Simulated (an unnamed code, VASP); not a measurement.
# SnSe2 at 6 levels of theory: results, times and hardware

The system is a slab of composition SnSe2. A run at the HSE06 level (3 atoms, 6×6×1 k mesh) needed 50 s in the unnamed code, on one NVIDIA H100 GPU and 2 threads of an AMD EPYC 7R13 (Zen 3).

Cell: 3 atoms, edges of 3.835, 3.835 and 30.065 Å, angles of 90°, 90° and 120°. Single points with forces, stress and bands on a path, computed with the unnamed code. Settings: no spin polarisation.

| Method | Basis | k mesh | Gap (eV) | Largest force (eV/Å) | Wall time | Hardware | Notes |
| --- | --- | --- | --- | --- | --- | --- | --- |
| PBE | PAW, 420 eV | 12×12×1 | 0.85 | 0.307 | 11 s | 2 threads, AMD EPYC 7R13 (Zen 3) | also fields on a grid |
| r²SCAN | PAW, 500 eV | 12×12×1 | 1.14 | 0.000 | 20 s | 2 threads, AMD EPYC 7R13 (Zen 3) |  |
| HF | PAW, 420 eV | 6×6×1 | 6.73 | 0.531 | 76 s | 1 × NVIDIA H100 + 2 threads, AMD EPYC 7R13 (Zen 3) |  |
| HSE06 | PAW, 420 eV | 6×6×1 | 1.50 | 0.161 | 50 s | 1 × NVIDIA H100 + 2 threads, AMD EPYC 7R13 (Zen 3) |  |
| PBE0 | PAW, 420 eV | 6×6×1 | 2.16 | 0.182 | 1.8 min | 1 × NVIDIA H100 + 2 threads, AMD EPYC 7R13 (Zen 3) |  |

No ratio to PBE is drawn for r²SCAN, HSE06 or PBE0, since the runs differ in hardware or settings.

The cell is the same as above. Single points with forces and stress, computed with VASP 6.6.1. Settings: no spin polarisation.

| Method | Basis | k mesh | Gap (eV) | Largest force (eV/Å) | Hardware |
| --- | --- | --- | --- | --- | --- |
| PBE | PAW (Se, Sn_d), 520 eV | 12×12×1 | 0.85 | 0.321 | 1 MPI rank, Intel Xeon 6975P-C (Granite Rapids) |
| r²SCAN | PAW (Se, Sn_d), 520 eV | 12×12×1 | 1.14 | 0.013 | 1 MPI rank, Intel Xeon 6975P-C (Granite Rapids) |
| PBE0 | PAW (Se, Sn_d), 400 eV | 6×6×1 | 2.19 | 0.196 | 1 MPI rank, AMD EPYC (Zen 5) |

From PBE to r²SCAN the gap goes from 0.85 to 1.14 eV.

The starting cell is the same as above. Relaxation of the atoms and part of the cell, computed with the unnamed code. Further output: fields on a grid. Settings: plane waves to 420 eV with PAW; a 6×6×1 k mesh; no spin polarisation. HSE06 took 3.2 min on one NVIDIA H100 GPU and 2 threads of an AMD EPYC 7R13 (Zen 3). Result: gap 1.54 eV.

Another structure of this composition, at the start: 3 atoms, edges of 3.794, 3.794 and 30.532 Å, angles of 90°, 90° and 120°. Relaxations of the atoms and part of the cell, computed with the unnamed code. Settings: a 12×12×1 k mesh; no spin polarisation. Each run used one NVIDIA H100 GPU and 2 threads of an AMD EPYC 7R13 (Zen 3).

| Method | Basis | Gap (eV) | Wall time |
| --- | --- | --- | --- |
| LDA | PAW, 420 eV | none | 7.6 s |
| r²SCAN | PAW, 500 eV | 0.29 | 10 s |

No cost ratio is given, since the runs differ in settings.

Each step of the PBE0 (VASP) run was launched with `mpirun -np 1 vasp_std > vasp.out`.

Each time is the wall time of a single run on a shared host, where other jobs can slow it. Other jobs may have used the GPU too. The unnamed code was a development build of December 2026, and later builds may differ in speed. Gaps lie between the cell's highest filled and lowest empty level on the k mesh. The results hold for the settings shown, and need not be converged.
